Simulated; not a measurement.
What BLYP and CCSD(T) cost for C2H8GeS2

C2H8GeS2 (SMILES C[S][GeH2][S]C) has 13 atoms, and is taken here as neutral and with spin multiplicity 1. A run at the CCSD(T)/def2-SVP level (136 basis functions) needed 16 s, on 4 threads of an Arm Neoverse V1. Every run below took under a minute.

Neighbour distances: Ge–S 2.21 Å, C–S 1.81 Å, Ge–H 1.54 Å, C–H 1.09 Å. Single points, computed with an electronic-structure code. Hardware for each run: 4 threads of an Arm Neoverse V1.

Method      Basis                       Energy (hartree)  Correlation energy (hartree)  HOMO–LUMO gap (eV)  Dipole (D)  Wall time  Notes
BLYP-D4     def2-TZVPP (306 functions)  −2954.53341       –                             4.52                –           3.1 s
revPBE-D4   def2-TZVPP (306 functions)  −2954.21875       –                             4.65                –           3.1 s
B97M-V      def2-TZVPP (306 functions)  −2953.92997       –                             5.22                –           15 s
r²SCAN-D4   def2-TZVPP (306 functions)  −2954.40535       –                             5.11                0.71        8.0 s      also forces
HSE06-D4    def2-TZVPP (306 functions)  −2953.86748       –                             5.93                –           6.5 s
PBE0-D4     def2-TZVPP (306 functions)  −2953.88764       –                             6.70                –           6.0 s
r²SCANh-D4  def2-TZVPP (306 functions)  −2954.39167       –                             5.87                –           9.5 s
B2PLYP      def2-TZVPP (306 functions)  −2953.81039       –                             –                   –           9.5 s      21 frozen orbitals
MP2         def2-TZVPP (306 functions)  −2951.89024       −0.96830                      –                   –           6.5 s      21 frozen orbitals
RPA@PBE     def2-TZVPP (306 functions)  −2952.46448       −1.61901                      –                   –           8.5 s      21 frozen orbitals
CCSD(T)     def2-SVP (136 functions)    −2951.15932       −0.87043                      –                   –           16 s       21 frozen orbitals

On like hardware and at like settings, B2PLYP/def2-TZVPP took about 3.1 times as long as BLYP-D4/def2-TZVPP, MP2/def2-TZVPP about 2.1 times and RPA@PBE/def2-TZVPP about 2.7 times. No ratio to BLYP-D4/def2-TZVPP is drawn for r²SCAN-D4/def2-TZVPP or CCSD(T)/def2-SVP, since the runs differ in settings.

The CCSD(T)/def2-SVP run was launched with:
    dft run in.yaml --threads 4 --pin off --events-out ev --progress --plain --max-ram 11315MiB

Each time is the wall time of a single run on a host shared with other jobs, which makes it rough. The times of the program are those of a development build of December 2026. Unless noted, its times include a search for a lower state from other starts. Results belong to these settings; their convergence is not shown here.
